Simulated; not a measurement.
# The cost of calculations on AlSiNH8O3

AlSiNH8O3 (SMILES [OH][AlH2-][NH2+][SiH](O)O) has 14 atoms, and is taken here as neutral and with spin multiplicity 1. A run at the r²SCAN-D4/def2-SVP level (132 basis functions) took 3.3 s, on 2 threads of an Arm Neoverse V1.

Neighbour distances include: Si–O 1.60 to 1.62 Å, Al–O 1.65 Å, Si–N 1.78 Å, Al–N 2.06 Å. Single points, computed with an electronic-structure code. Each one ran with 2 threads of an Arm Neoverse V1.

| Method | Basis | Energy (hartree) | HOMO–LUMO gap (eV) | Wall time | Notes |
| --- | --- | --- | --- | --- | --- |
| r²SCAN-D4 | def2-SVP (132 functions) | −816.76164 | 6.62 | 3.3 s | no search from other starts |
| HF | STO-3G (46 functions) | −804.61156 | – | 0.26 s |  |

No ratio is drawn from the two times, since the runs differ in settings.

The r²SCAN-D4/def2-SVP run was launched with `dft run input.yaml --threads 2 --pin off --max-ram 6090MiB --events-out events.jsonl --progress --plain --runs-dir runs`.

Times are wall-clock times, each measured once on a shared host, where other jobs can slow it. The times of the program are those of a development build of December 2026. Unless noted, its times include a search for a lower state from other starts. Results belong to these settings; their convergence is not shown here.
